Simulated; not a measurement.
# What PBE and CCSD(T) cost for MgF3

MgF3 has 4 atoms, and is taken here with a charge of −1 and with spin multiplicity 3, which need not be its ground state. A run at the CCSD(T)/def2-TZVPPD level (155 basis functions) took 2.9 min, on 4 threads of an Arm Neoverse V1, building on an earlier run.

Neighbour distances: Mg–F 1.82 to 1.98 Å. Single points, run with an electronic-structure code. Settings: unrestricted; no search from other starts. Hardware for each run: 4 threads of an Arm Neoverse V1.

| Method | Basis | Energy (hartree) | Correlation energy (hartree) | Wall time | Notes |
| --- | --- | --- | --- | --- | --- |
| LDA | def2-TZVPD (155 functions) | −496.98134 | – | 1.2 s | started from an earlier run |
| PBE-D4 | def2-TZVPD (155 functions) | −499.43506 | – | 2.2 s | started from an earlier run |
| r²SCAN-D4 | def2-TZVPD (155 functions) | −499.68792 | – | 3.9 s | started from an earlier run |
| HF | 6-31G (40 functions) | −497.91529 | – | 0.15 s |  |
| HSE06-D4 | def2-TZVPD (155 functions) | −499.41681 | – | 2.5 s | started from an earlier run |
| PBE0-D4 | def2-TZVPD (155 functions) | −499.43461 | – | 2.4 s | started from an earlier run |
| r²SCAN0-D4 | def2-TZVPD (155 functions) | −499.62925 | – | 4.3 s | started from an earlier run |
| PBE-QIDH | def2-TZVPD (155 functions) | −499.35444 | – | 3.8 s | 4 frozen orbitals; started from an earlier run |
| MP2 | def2-TZVPD (155 functions) | −499.06351 | −0.94514 | 2.0 s | 4 frozen orbitals; started from an earlier run |
| RPA@PBE | def2-TZVPD (155 functions) | −499.53806 | −1.48472 | 3.6 s | 4 frozen orbitals; started from an earlier run |
| CCSD(T) | def2-TZVPPD (155 functions) | −499.11549 | −0.99712 | 2.9 min | 4 frozen orbitals; started from an earlier run |

No ratio to PBE-D4/def2-TZVPD is drawn for the higher levels, because of different settings or a start from an earlier run. The highest filled level lies above zero in at least one run, where the extra charge is then held only by the finite basis. The T1 diagnostic reaches 0.046, so coupled cluster is less dependable here than usual.

The CCSD(T)/def2-TZVPPD run was launched with `dft run in.yaml --threads 4 --pin off --events-out ev --progress --plain --max-ram 3916MiB`.

Times are wall-clock times, each measured once on a shared host, where other jobs can slow it. The times of the program are those of a development build of December 2026. Results belong to these settings; their convergence is not shown here.
